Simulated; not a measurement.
# CH6LiNSi at 6 levels of theory: results, times and hardware

CH6LiNSi has 10 atoms, and is taken here as neutral and with spin multiplicity 1. A run at the CCSD(T)/def2-TZVPP level (207 basis functions) needed 64 s, on 2 threads of an Arm Neoverse V1.

Neighbour distances include: Si–N 1.68 Å, Si–C 1.88 Å, Li–Si 2.48 Å, Li–N 1.76 Å. Single points, run with an electronic-structure code. Settings: def2-TZVPP (207 functions). Each one ran with 2 threads of an Arm Neoverse V1.

| Method | Energy (hartree) | Correlation energy (hartree) | HOMO–LUMO gap (eV) | Wall time | Notes |
| --- | --- | --- | --- | --- | --- |
| PBE-D4 | −393.28154 | – | – | 2.5 s |  |
| r²SCAN-D4 | −393.49370 | – | – | 5.0 s |  |
| B3LYP-D4 | −393.62821 | – | – | 3.0 s |  |
| PBE0-D4 | −393.32634 | – | 4.93 | 3.3 s |  |
| ωB97M-V | −393.49932 | – | – | 11 s |  |
| CCSD(T) | −392.92043 | −0.63261 | – | 64 s | 7 frozen orbitals |

At the same numerical settings on the same kind of machine, r²SCAN-D4 took about 2.0 times as long as PBE-D4, ωB97M-V about 4.4 times and CCSD(T) about 26 times.

The CCSD(T) run was launched with `dft run in.yaml --threads 2 --pin off --events-out ev --progress --plain --max-ram 4352MiB`.

Times are wall-clock times, each measured once on a host shared with other jobs, which makes it rough. The times of the program are those of a development build of December 2026. Unless noted, its times include a search for a lower state from other starts. Results belong to these settings; their convergence is not shown here.
